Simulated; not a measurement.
# What PBE and r²SCAN cost for Li4P5HO15

The system is a periodic cell of composition Li4P5HO15. A run at the r²SCAN level (50 atoms, 4×3×2 k mesh) finished in 4.9 min, on 1 thread of an Arm Neoverse V2. Every run below took under ten minutes.

Cell: 50 atoms, space group P-1, edges of 6.723, 7.348 and 11.544 Å, angles of 72.7°, 83.3° and 85.4°, 10.80 Å³ per atom. Single points with forces, stress, populations and field gradients, run with an electronic-structure code. Settings: a 4×3×2 k mesh; no spin polarisation. Each one ran with 1 thread of an Arm Neoverse V2.
- PBE (plane waves to 420 eV with PAW): 2.9 min; gap 5.76 eV, pressure 0.5 GPa, largest force 0.292 eV/Å
- r²SCAN (plane waves to 500 eV with PAW): 4.9 min; gap 6.46 eV, pressure −5.2 GPa, largest force 0.818 eV/Å

No cost ratio is given, since the runs differ in settings.

The r²SCAN run was launched with `dft run input.yaml --threads 1 --pin off --max-ram 3072MiB --backend cpu --events-out ev --progress --plain --runs-dir out`.

Each time is the wall time of a single run on a host shared with other jobs, which makes it rough. The program was a development build of December 2026, and later builds may differ in speed. Gaps are read on the k mesh, which can miss the band edges. Results belong to these settings; their convergence is not shown here.
